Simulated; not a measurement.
# Timings for CH6AlB2F: HF and r²SCAN

CH6AlB2F (SMILES BB[CH2][AlH][F]) has 11 atoms, and is taken here as neutral and with spin multiplicity 1. A run at the r²SCAN-D4/def2-SVP level (104 basis functions) took 1.5 s, on 2 threads of an Arm Neoverse V2.

Neighbour distances include: Al–F 1.65 Å, Al–C 2.00 Å, B–C 1.55 Å, B–B 1.63 Å. Single points, run with an electronic-structure code. Each run used 2 threads of an Arm Neoverse V2.

| Method | Basis | Energy (hartree) | Wall time | Notes |
| --- | --- | --- | --- | --- |
| r²SCAN-D4 | def2-SVP (104 functions) | −433.35175 | 1.5 s | no search from other starts |
| HF | STO-3G (35 functions) | −426.71653 | 0.12 s |  |

No ratio is drawn from the two times, since the runs differ in settings.

The r²SCAN-D4/def2-SVP run was launched with `dft run input.yaml --threads 2 --pin off --max-ram 4350MiB --events-out events.jsonl --progress --plain --runs-dir runs`.

Each time is the wall time of a single run on a shared host, where other jobs can slow it. The program was a development build of December 2026, and later builds may differ in speed. Unless noted, its times include a search for a lower state from other starts. Results belong to these settings; their convergence is not shown here.
